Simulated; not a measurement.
# What r²SCAN and CCSD(T) cost for C2H11ClSi3

C2H11ClSi3 (SMILES CC([SiH3])([SiH3])[SiH2]Cl) has 17 atoms, and is taken here as neutral and with spin multiplicity 1. A run at the CCSD(T)/def2-SVP level (155 basis functions) needed 30 s, on 4 threads of an Arm Neoverse V1. Every run below took under a minute.

Neighbour distances include: Si–Cl 2.09 Å, Si–C 1.88 to 1.90 Å, C–C 1.56 Å, Si–H 1.49 Å. Single points, run with an electronic-structure code. Hardware for each run: 4 threads of an Arm Neoverse V1.

| Method | Basis | Energy (hartree) | Correlation energy (hartree) | Wall time | Notes |
| --- | --- | --- | --- | --- | --- |
| MP2 | def2-TZVPP (384 functions) | −1409.49570 | −0.92921 | 18 s | 22 frozen orbitals |
| CCSD(T) | def2-SVP (155 functions) | −1408.86131 | −0.84660 | 30 s | 22 frozen orbitals |

No ratio is drawn from the two times, since the runs differ in settings.

Another geometry was used too. Neighbour distances include: Si–Cl 2.02 Å, Si–C 1.90 to 1.91 Å, C–C 1.54 Å, Si–H 1.46 to 1.47 Å. Single point, run with an electronic-structure code. Settings: def2-SVP (155 functions); no search from other starts. r²SCAN-D4 took 2.8 s on 4 threads of an Arm Neoverse V1. Result: energy −1410.91907 hartree.

The CCSD(T)/def2-SVP run was launched with `dft run input.yaml --threads 4 --pin off --max-ram 7830MiB --events-out events.jsonl --progress --plain --runs-dir runs`.

Times are wall-clock times, each measured once on a host shared with other jobs, which makes it rough. The program was a development build of December 2026, and later builds may differ in speed. Unless noted, its times include a search for a lower state from other starts. Results belong to these settings; their convergence is not shown here.
